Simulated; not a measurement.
# What PBE and CCSD(T) cost for Si2H3OF

Si2H3OF has 7 atoms, and is taken here as neutral and with spin multiplicity 1. A run at the CCSD(T)/def2-TZVPP level (188 basis functions) finished in 55 s, on 2 threads of an Arm Neoverse V2. Every run below took under a minute.

Neighbour distances: Si–Si 2.41 Å, Si–O 1.64 Å, O–F 1.50 Å, Si–H 1.49 Å. Single points, run with an electronic-structure code. Settings: def2-TZVPP (188 functions). Hardware for each run: 2 threads of an Arm Neoverse V2.
- PBE-D4: 1.9 s; energy −755.36367 hartree
- r²SCAN-D4: 3.4 s; energy −755.68620 hartree
- B3LYP-D4: 2.7 s; energy −755.86875 hartree
- PBE0-D4: 2.7 s; energy −755.39291 hartree, HOMO–LUMO gap 4.09 eV
- ωB97M-V: 9.0 s; energy −755.71957 hartree
- CCSD(T) (12 frozen orbitals): 55 s; energy −754.63715 hartree, correlation energy −0.79845 hartree

With matching settings and hardware, r²SCAN-D4 took about 1.7 times as long as PBE-D4, ωB97M-V about 4.6 times and CCSD(T) about 28 times.

The CCSD(T) run was launched with `dft run in.yaml --threads 2 --pin off --events-out ev --progress --plain --max-ram 4352MiB`.

Times are wall-clock times, each measured once on a host shared with other jobs, which makes it rough. The times of the program are those of a development build of December 2026. Unless noted, its times include a search for a lower state from other starts. Results belong to these settings; their convergence is not shown here.
